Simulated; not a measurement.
# The cost of calculations on Ge2H7O7F

Ge2H7O7F has 17 atoms, and is taken here as neutral and with spin multiplicity 1. A run at the CCSD(T)/def2-TZVPP level needed 62 s, on one NVIDIA H100 GPU and 4 threads of an AMD EPYC 7R13 (Zen 3). Every run below took under five minutes.

Neighbour distances: Ge–F 2.09 Å, Ge–O 1.73 to 1.87 Å, O–H 0.96 to 1.12 Å. The geometry comes from a search for a transition state. Single points, computed with an electronic-structure code. Settings: def2-TZVPP. Each one ran with one NVIDIA H100 GPU and 4 threads of an AMD EPYC 7R13 (Zen 3).

| Method | Energy (hartree) | Dipole (D) | Wall time | Notes |
| --- | --- | --- | --- | --- |
| LDA | −4774.48721 | 1.38 | 3.5 s | also forces |
| PBE-D4 | −4783.91042 | 1.41 | 3.2 s | also forces |
| B97M-V | −4784.19017 | 1.49 | 4.5 s | also forces |
| r²SCAN-D4 | −4784.87344 | 1.44 | 4.2 s | also forces |
| B3LYP-D4 | −4785.27782 | 1.47 | 3.8 s | also forces |
| PBE0-D4 | −4784.00479 | 1.48 | 3.7 s | also forces |
| ωB97M-V | −4784.77399 | 1.51 | 6.4 s | also forces |
| PBE-QIDH | −4783.27543 | – | 4.4 s |  |
| MP2 | −4781.28452 | – | 3.3 s |  |
| CCSD(T) | −4781.36682 | – | 62 s |  |

No ratio to PBE-D4 is drawn for the higher levels, because of different settings or a GPU on a shared host.

Times are wall-clock times, each measured once on a shared host, where other jobs can slow it. Other jobs may have used the GPU too. The times of the program are those of a development build of December 2026. Unless noted, its times include a search for a lower state from other starts. The results hold for the settings shown, and need not be converged.
